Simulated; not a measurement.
# The cost of calculations on CH2SiTe

CH2SiTe has 5 atoms, and is taken here as neutral and with spin multiplicity 1. A run at the CCSD(T)/def2-TZVPP level (151 basis functions) took 29 s, on 2 threads of an Arm Neoverse V1.

Neighbour distances include: Si–Te 2.47 Å, C–Te 2.34 Å, Si–C 1.74 Å, Te–H 1.68 Å. Single points, run with an electronic-structure code. Settings: def2-TZVPP (151 functions); core potential. Each one ran with 2 threads of an Arm Neoverse V1.

| Method | Energy (hartree) | Correlation energy (hartree) | HOMO–LUMO gap (eV) | Wall time | Notes |
| --- | --- | --- | --- | --- | --- |
| PBE-D4 | −596.48266 | – | – | 1.6 s |  |
| r²SCAN-D4 | −596.73139 | – | – | 3.3 s |  |
| B3LYP-D4 | −596.78947 | – | – | 2.3 s |  |
| PBE0-D4 | −596.51555 | – | 4.45 | 2.1 s |  |
| ωB97M-V | −596.59977 | – | – | 8.0 s |  |
| CCSD(T) | −595.56149 | −0.77502 | – | 29 s | 10 frozen orbitals |

At the same numerical settings on the same kind of machine, r²SCAN-D4 took about 2.0 times as long as PBE-D4, ωB97M-V about 4.9 times and CCSD(T) about 17 times.

The CCSD(T) run was launched with `dft run in.yaml --threads 2 --pin off --events-out ev --progress --plain --max-ram 4352MiB`.

Times are wall-clock times, each measured once on a host shared with other jobs, which makes it rough. The times of the program are those of a development build of December 2026. Unless noted, its times include a search for a lower state from other starts. Results belong to these settings; their convergence is not shown here.
